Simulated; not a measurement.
# Timings for CH6InSi: HF and r²SCAN

CH6InSi (SMILES C[SiH2].[H].[In]) has 9 atoms, and is taken here as neutral and with spin multiplicity 2. A run at the r²SCAN-D4/def2-SVP level (88 basis functions) took 1.5 s, on 2 threads of an Intel Xeon 6975P-C (Granite Rapids).

Neighbour distances: Si–C 1.88 Å, Si–H 1.49 Å, C–H 1.09 Å. No bond of normal length joins CH5Si, In and H, which come within 2.15 Å. Single points, run with an electronic-structure code. Settings: unrestricted. Each run used 2 threads of an Intel Xeon 6975P-C (Granite Rapids).

| Method | Basis | Energy (hartree) | Wall time | Notes |
| --- | --- | --- | --- | --- |
| r²SCAN-D4 | def2-SVP (88 functions) | −521.14954 | 1.5 s | no search from other starts; core potential |
| HF | STO-3G (47 functions) | −6009.19509 | 2.2 s |  |

No cost ratio is given, since the runs differ in settings.

The r²SCAN-D4/def2-SVP run was launched with `dft run input.yaml --threads 2 --pin off --max-ram 4350MiB --events-out events.jsonl --progress --plain --runs-dir runs`.

Times are wall-clock times, each measured once on a shared host, where other jobs can slow it. The program was a development build of December 2026, and later builds may differ in speed. Unless noted, its times include a search for a lower state from other starts. The results hold for the settings shown, and need not be converged.
